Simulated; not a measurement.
# What LDA and r²SCAN cost for PoO3

The system is a crystal of composition PoO3. A run at the r²SCAN level (4 atoms, 8×8×8 k mesh) took 9.3 s, on 2 threads of an Arm Neoverse V1.

Cell: 4 atoms, space group Pm-3m, edges of 4.138 Å, angles of 90°, 17.71 Å³ per atom. Single points with forces, stress and populations, computed with an electronic-structure code. Settings: plane waves to 600 eV with PAW; an 8×8×8 k mesh; no spin polarisation. Each run used 2 threads of an Arm Neoverse V1.
- LDA: 3.9 s; no gap, pressure −6.1 GPa
- PBEsol: 4.2 s; no gap, pressure −3.3 GPa
- r²SCAN (also fields on a grid): 9.3 s; no gap, pressure −5.2 GPa

No ratio to LDA is drawn for r²SCAN, since the runs differ in settings.

The r²SCAN run was launched with `dft run input.yaml --threads 2 --pin off --max-ram 3072MiB --backend cpu --events-out ev --progress --plain --runs-dir out`.

Times are wall-clock times, each measured once on a host shared with other jobs, which makes it rough. The times of the program are those of a development build of December 2026. Results belong to these settings; their convergence is not shown here.
